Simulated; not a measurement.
The cost of calculations on C6H7Br

C6H7Br (SMILES BrC=C1C=CCC1) has 14 atoms, and is taken here as neutral and with spin multiplicity 1. A run at the CCSD(T)/def2-SVP level (151 basis functions) needed 40 s, on 4 threads of an Arm Neoverse V2. Every run below took under a minute.

Neighbour distances: C–Br 1.89 Å, C–C 1.35 to 1.55 Å, C–H 1.09 to 1.11 Å. Single points, run with an electronic-structure code. Hardware for each run: 4 threads of an Arm Neoverse V2.

Method   Basis                       Energy (hartree)  Correlation energy (hartree)  Wall time  Notes
MP2      def2-TZVPP (332 functions)  −2804.99320       −1.24598                      9.9 s      15 frozen orbitals
CCSD(T)  def2-SVP (151 functions)    −2804.30146       −1.12253                      40 s       15 frozen orbitals

No cost ratio is given, since the runs differ in settings.

Another geometry was used too. Neighbour distances: C–Br 1.90 Å, C–C 1.33 to 1.54 Å, C–H 1.08 to 1.09 Å. Single point, run with an electronic-structure code. Settings: def2-SVP (151 functions); no search from other starts. r²SCAN-D4 took 2.0 s on 4 threads of an Arm Neoverse V2. Result: energy −2806.34559 hartree.

The CCSD(T)/def2-SVP run was launched with:
    dft run input.yaml --threads 4 --pin off --max-ram 7830MiB --events-out events.jsonl --progress --plain --runs-dir runs

Times are wall-clock times, each measured once on a shared host, where other jobs can slow it. The program was a development build of December 2026, and later builds may differ in speed. Unless noted, its times include a search for a lower state from other starts. The results hold for the settings shown, and need not be converged.
